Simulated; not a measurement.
# The cost of calculations on C3H3BrN2O

C3H3BrN2O (SMILES On1cc(Br)cn1) has 10 atoms, and is taken here as neutral and with spin multiplicity 1. A run at the r²SCAN-D4/def2-SVP level (131 basis functions) took 4.2 s, on 2 threads of an Arm Neoverse V1. Every run below took under ten seconds.

Neighbour distances include: C–Br 1.88 Å, N–O 1.36 Å, N–N 1.31 Å, C–N 1.33 to 1.34 Å. Single points, computed with an electronic-structure code. Each run used 2 threads of an Arm Neoverse V1.
- r²SCAN-D4 (def2-SVP, 131 functions; no search from other starts): 4.2 s; energy −2874.21722 hartree, HOMO–LUMO gap 5.33 eV
- HF (STO-3G, 51 functions): 0.59 s; energy −2839.86307 hartree

No cost ratio is given, since the runs differ in settings.

The r²SCAN-D4/def2-SVP run was launched with `dft run input.yaml --threads 2 --pin off --max-ram 5220MiB --events-out events.jsonl --progress --plain --runs-dir runs`.

Each time is the wall time of a single run on a shared host, where other jobs can slow it. The program was a development build of December 2026, and later builds may differ in speed. Unless noted, its times include a search for a lower state from other starts. Results belong to these settings; their convergence is not shown here.
